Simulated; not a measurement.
# ZrAl2 at 2 levels of theory: results, times and hardware

The system is a crystal of composition ZrAl2. A relaxation of cell and atoms at the r²SCAN level (12 atoms, 12×12×12 k mesh) took 11 min, on 2 threads of an Arm Neoverse V1.

Starting cell: 12 atoms, space group I4_1/amd, edges of 12.706 Å, angles of 161.7°, 161.7° and 26°, 16.92 Å³ per atom. Relaxation of cell and atoms, computed with an electronic-structure code. Settings: plane waves to 500 eV with PAW; a 12×12×12 k mesh; no spin polarisation. r²SCAN took 11 min on 2 threads of an Arm Neoverse V1. Result: relaxed volume 17.94 Å³/atom, no gap.

Starting cell: 12 atoms, space group I4_1/amd, edges of 12.681 Å, angles of 161.7°, 161.7° and 26°, 16.76 Å³ per atom. Relaxation of cell and atoms, computed with an electronic-structure code. Settings: plane waves to 420 eV with PAW; a 12×12×12 k mesh; no spin polarisation. PBEsol took 5.3 min on 2 threads of an Arm Neoverse V2. Result: relaxed volume 17.66 Å³/atom, no gap.

The r²SCAN run was launched with `dft run input.yaml --threads 2 --pin off --max-ram 5120MiB --backend cpu --events-out ev --progress --plain --runs-dir out`.

Times are wall-clock times, each measured once on a host shared with other jobs, which makes it rough. The times of the program are those of a development build of December 2026. The results hold for the settings shown, and need not be converged.
